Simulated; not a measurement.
# Timings for Si2H3Cl2F: BLYP, CCSD(T) and more

Si2H3Cl2F (SMILES F[SiH2][SiH](Cl)Cl) has 8 atoms, and is taken here as neutral and with spin multiplicity 1. A run at the CCSD(T)/def2-TZVPP level (241 basis functions) took 59 s, on 4 threads of an Intel Xeon at 2.6 GHz. Every run below took under five minutes.

Neighbour distances: Si–Cl 2.05 Å, Si–Si 2.34 Å, Si–F 1.60 Å, Si–H 1.48 Å. Single points, computed with an electronic-structure code. Each one ran with 4 threads of an Intel Xeon at 2.6 GHz.

| Method | Basis | Energy (hartree) | Correlation energy (hartree) | HOMO–LUMO gap (eV) | Dipole (D) | Wall time | Notes |
| --- | --- | --- | --- | --- | --- | --- | --- |
| BLYP-D4 | def2-TZVPP (241 functions) | −1601.27979 | – | 5.13 | – | 1.6 s |  |
| revPBE-D4 | def2-TZVPP (241 functions) | −1600.97806 | – | 5.13 | – | 1.6 s |  |
| B97M-V | def2-TZVPP (241 functions) | −1600.86542 | – | 5.59 | – | 6.5 s |  |
| r²SCAN | def2-TZVPP (241 functions) | −1601.13391 | – | – | 0.98 | 3.5 s | also forces |
| HSE06-D4 | def2-TZVPP (241 functions) | −1600.61907 | – | 6.37 | – | 3.1 s |  |
| PBE0-D4 | def2-TZVPP (241 functions) | −1600.65206 | – | 7.14 | – | 2.6 s |  |
| ωB97X-V | def2-TZVPP (241 functions) | −1601.02621 | – | 11.51 | – | 6.0 s |  |
| PBE-QIDH | def2-TZVPP (241 functions) | −1600.29913 | – | – | – | 4.0 s | 21 frozen orbitals |
| MP2 | def2-QZVPP (427 functions) | −1599.30743 | −0.94542 | – | – | 13 s | 21 frozen orbitals |
| RPA@PBE | def2-TZVPP (241 functions) | −1599.67512 | −1.43317 | – | – | 3.3 s | 21 frozen orbitals |
| CCSD(T) | def2-TZVPP (241 functions) | −1599.26722 | −0.95383 | – | – | 59 s | 21 frozen orbitals |

With matching settings and hardware, PBE-QIDH/def2-TZVPP took about 2.6 times as long as BLYP-D4/def2-TZVPP, RPA@PBE/def2-TZVPP about 2.1 times and CCSD(T)/def2-TZVPP about 38 times. No ratio to BLYP-D4/def2-TZVPP is drawn for r²SCAN/def2-TZVPP or MP2/def2-QZVPP, since the runs differ in settings.

The CCSD(T)/def2-TZVPP run was launched with `dft run in.yaml --threads 4 --pin off --events-out ev --progress --plain --max-ram 10444MiB`.

Each time is the wall time of a single run on a shared host, where other jobs can slow it. The times of the program are those of a development build of December 2026. Unless noted, its times include a search for a lower state from other starts. Results belong to these settings; their convergence is not shown here.
